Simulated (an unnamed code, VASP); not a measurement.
Timings for MoCo: PBE, HSE06 and more

The system is a crystal of composition MoCo. A run at the HSE06 level (2 atoms, 5×5×5 k mesh) needed 49 s in the unnamed code, on one NVIDIA H100 GPU and 2 threads of an AMD EPYC 7R13 (Zen 3).

Cell: 2 atoms, space group Pm-3m, edges of 3.000 Å, angles of 90°, 13.50 Å³ per atom. Single points with forces and stress, computed with the unnamed code. Settings: spin-polarised.

Method   Basis        k mesh  Gap (eV)  Pressure (GPa)  Net moment (μB)  Wall time  Hardware                                            Notes
PBE      PAW, 420 eV  6×6×6   none      1.2             2.30             3.3 s      1 thread, Arm Neoverse V1                           also populations
r²SCAN   PAW, 500 eV  7×7×7   none      −0.8            2.42             6.2 s      2 threads, Arm Neoverse V2                          also bands on a path and band characters
HF       PAW, 420 eV  5×5×5   none      19.6            1.96             54 s       1 × NVIDIA H100 + 2 threads, AMD EPYC 7R13 (Zen 3)  also fields on a grid
HSE06    PAW, 420 eV  5×5×5   none      1.8             2.62             49 s       1 × NVIDIA H100 + 2 threads, AMD EPYC 7R13 (Zen 3)  also bands on a path
PBE0     PAW, 420 eV  5×5×5   none      0.5             2.04             36 s       2 threads, Arm Neoverse V2                          also fields on a grid
PBEsol0  PAW, 420 eV  5×5×5   none      −8.1            1.95             24 s       1 × NVIDIA H100 + 2 threads, AMD EPYC 7R13 (Zen 3)  also fields on a grid

No ratio to PBE is drawn for the higher levels, since the runs differ in hardware and settings.

The cell is the same as above. Single points with populations, computed with VASP 6.6.1. Settings: spin-polarised.

Method   Basis                    k mesh  Gap (eV)  Pressure (GPa)  Net moment (μB)  Hardware                                          Notes
PBE      PAW (Co, Mo_sv), 520 eV  3×4×7   none      −0.1            1.92             1 MPI rank, Intel Xeon Platinum 8375C (Ice Lake)  symmetry off
r²SCAN   PAW (Co, Mo_sv), 520 eV  7×7×7   none      −0.5            2.39             1 MPI rank, AMD EPYC 7R13 (Zen 3)                 also bands on a path
HF       PAW (Co, Mo_sv), 520 eV  5×5×5   none      16.2            2.23             1 MPI rank, AMD EPYC 7R13 (Zen 3)
r²SCAN0  PAW (Co, Mo_sv), 580 eV  5×5×5   none      0.0             2.04             1 MPI rank, Intel Xeon Platinum 8375C (Ice Lake)  also fields on a grid

The starting cell is the same as above. Relaxations of cell and atoms, computed with the unnamed code. Settings: plane waves to 420 eV with PAW; spin-polarised.

Method  k mesh  Relaxed volume (Å³/atom)  Gap (eV)  Net moment (μB)  Wall time  Hardware
PBE     9×9×9   13.54                     none      2.20             8.3 s      2 threads, Arm Neoverse V1
B3LYP   5×5×5   13.84                     none      1.94             93 s       1 × NVIDIA H100 + 2 threads, AMD EPYC 7R13 (Zen 3)

No cost ratio is given, since the runs differ in hardware and settings.

Starting cell: 2 atoms, space group Pm-3m, edges of 2.989 Å, angles of 90°, 13.35 Å³ per atom. Relaxation of cell and atoms, run with the unnamed code. Further output: populations. Settings: plane waves to 500 eV with PAW; an 18×18×18 k mesh; spin-polarised. r²SCAN took 2.9 min on 1 thread of a virtual AMD Turin (Zen 5). Result: relaxed volume 13.45 Å³/atom, no gap, net moment 2.46 μB.

The r²SCAN (unnamed code, relaxation) run was launched with:
    dft run input.yaml --threads 1 --pin off --max-ram 3072MiB --backend cpu --events-out ev --progress --plain --runs-dir out

Times are wall-clock times, each measured once on a shared host, where other jobs can slow it. Other jobs may have used the GPU too. The unnamed code was a development build of December 2026, and later builds may differ in speed. With spin, its times can include a search for a lower state. The 3×4×7 mesh is coarse, and a denser one would cost more. Some runs may not have reached the lowest state. The results hold for the settings shown, and need not be converged.
